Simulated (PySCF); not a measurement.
# C7H9FO: results and run times by method

C7H9FO (SMILES C=C1C(=C)C(OC)C1F) has 18 atoms, and is taken here as neutral and with spin multiplicity 1. An NMR calculation at the PBE0/pcSseg-1 level (198 basis functions) took 27 s in PySCF, on 1 thread of an Arm Neoverse V1. Every run below took under five minutes.

Neighbour distances: C–F 1.37 Å, C–O 1.40 to 1.41 Å, C–C 1.32 to 1.57 Å, C–H 1.08 to 1.10 Å. NMR calculation, run with PySCF 2.14.0 (with in-house routines). Settings: pcSseg-1 (198 functions); density fitting. PBE0 took 27 s on 1 thread of an Arm Neoverse V1. Result: mean C shielding 74.6 ppm, mean H shielding 26.84 ppm, HOMO–LUMO gap 5.44 eV.

Another geometry was used too. Neighbour distances: C–F 1.36 Å, C–O 1.38 to 1.40 Å, C–C 1.33 to 1.55 Å, C–H 1.09 to 1.11 Å. TDDFT calculation with polarisability, computed with PySCF 2.14.0 (with in-house routines). Settings: def2-SVPD (258 functions); density fitting; continuum solvent, dimethylsulfoxide. CAM-B3LYP (6 singlets) took 2.4 min on 1 thread of an Intel Xeon at 2.5 GHz. Result: lowest singlet excitation 5.12 eV, HOMO–LUMO gap 7.85 eV.

Times are wall-clock times, each measured once on a host shared with other jobs, which makes it rough. The results hold for the settings shown, and need not be converged.
